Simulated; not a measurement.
How long does RPA@PBE take for C18H14O6S5?

C18H14O6S5 (SMILES Sc1sc(-c2sc(-c3sc(S)c4c3OCCO4)c3c2OCCO3)c2c1OCCO2) has 43 atoms, and is taken here as neutral and with spin multiplicity 1. A run at the RPA@PBE/def2-SVP level (496 basis functions) finished in 13 s, on one NVIDIA H100 GPU and 2 threads of an AMD EPYC 7R13 (Zen 3), building on an earlier run. Every run below took under a minute.

Neighbour distances include: C–S 1.75 to 1.76 Å, C–O 1.36 to 1.43 Å, C–C 1.39 to 1.52 Å, S–H 1.37 Å. Single points, computed with an electronic-structure code. Each run used one NVIDIA H100 GPU and 2 threads of an AMD EPYC 7R13 (Zen 3).

Method      Basis                        Energy (hartree)  Correlation energy (hartree)  HOMO–LUMO gap (eV)  Dipole (D)  Wall time  Notes
PBE-D4      def2-TZVP (1013 functions)   −3134.98658       –                             1.95                2.84        14 s       no search from other starts; density fitting; started from an earlier run; also forces
revPBE-D4   def2-TZVP (1013 functions)   −3136.58990       –                             1.95                –           15 s       no search from other starts; density fitting; started from an earlier run
r²SCAN-D4   def2-TZVP (1013 functions)   −3136.36676       –                             2.10                –           16 s       no search from other starts; density fitting; started from an earlier run
HF          STO-3G (179 functions)       −3090.44620       –                             8.58                –           9.5 s      no search from other starts
B3LYP       aug-cc-pVDZ (813 functions)  −3136.77347       –                             –                   2.87        14 s       density fitting; also forces
PBE0-D4     def2-TZVP (1013 functions)   −3135.15976       –                             3.31                –           13 s       no search from other starts; density fitting; started from an earlier run
r²SCAN0-D4  def2-TZVP (1013 functions)   −3136.17773       –                             3.40                –           16 s       no search from other starts; density fitting; started from an earlier run
MP2         def2-SVP (496 functions)     −3129.06780       −4.11481                      –                   –           12 s       49 frozen orbitals; no search from other starts; started from an earlier run
RPA@PBE     def2-SVP (496 functions)     −3130.99072       −6.29730                      –                   –           13 s       49 frozen orbitals; no search from other starts; started from an earlier run

No ratio to PBE-D4/def2-TZVP is drawn for the higher levels, since the runs differ in settings.

The RPA@PBE/def2-SVP run was launched with:
    dft run in.yaml --threads 2 --pin off --events-out ev --progress --plain --max-ram 32768MiB --backend cuda --devices 0, --max-vram 18GiB

Times are wall-clock times, each measured once on a shared host, where other jobs can slow it. Other jobs may have used the GPU too. The program was a development build of December 2026, and later builds may differ in speed. Unless noted, its times include a search for a lower state from other starts. Results belong to these settings; their convergence is not shown here.
